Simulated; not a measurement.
# How long does r²SCAN take for Pt2Ni?

The system is a crystal of composition Pt2Ni. A run at the r²SCAN level (6 atoms, 18×18×4 k mesh) needed 7.6 min, on 1 thread of an Intel Xeon 6975P-C (Granite Rapids). Every run below took under ten minutes.

Cell: 6 atoms, space group P6_3/mmc, edges of 2.741, 2.741 and 13.278 Å, angles of 90°, 90° and 120°, 14.40 Å³ per atom. Single points with forces, stress, bands on a path, DOS, Bader charges, populations and fields on a grid, run with an electronic-structure code. Settings: an 18×18×4 k mesh; spin-polarised. Each one ran with 1 thread of an Intel Xeon 6975P-C (Granite Rapids).

| Method | Basis | Gap (eV) | Pressure (GPa) | Largest force (eV/Å) | Net moment (μB) | Wall time | Notes |
| --- | --- | --- | --- | --- | --- | --- | --- |
| PBE | PAW, 420 eV | none | 0.0 | 0.003 | 2.95 | 1.8 min | started from an earlier run |
| PBEsol | PAW, 420 eV | none | −9.8 | 0.001 | 2.89 | 2.4 min |  |
| r²SCAN | PAW, 500 eV | none | −4.3 | 0.252 | 3.41 | 7.6 min |  |

No ratio to PBE is drawn for r²SCAN, since the runs differ in settings.

The r²SCAN run was launched with `dft run input.yaml --threads 1 --pin off --max-ram 2560MiB --backend cpu --events-out ev --progress --plain --runs-dir out`.

Times are wall-clock times, each measured once on a shared host, where other jobs can slow it. The times of the program are those of a development build of December 2026. With spin, its times can include a search for a lower state. Some runs may not have reached the lowest state. The results hold for the settings shown, and need not be converged.
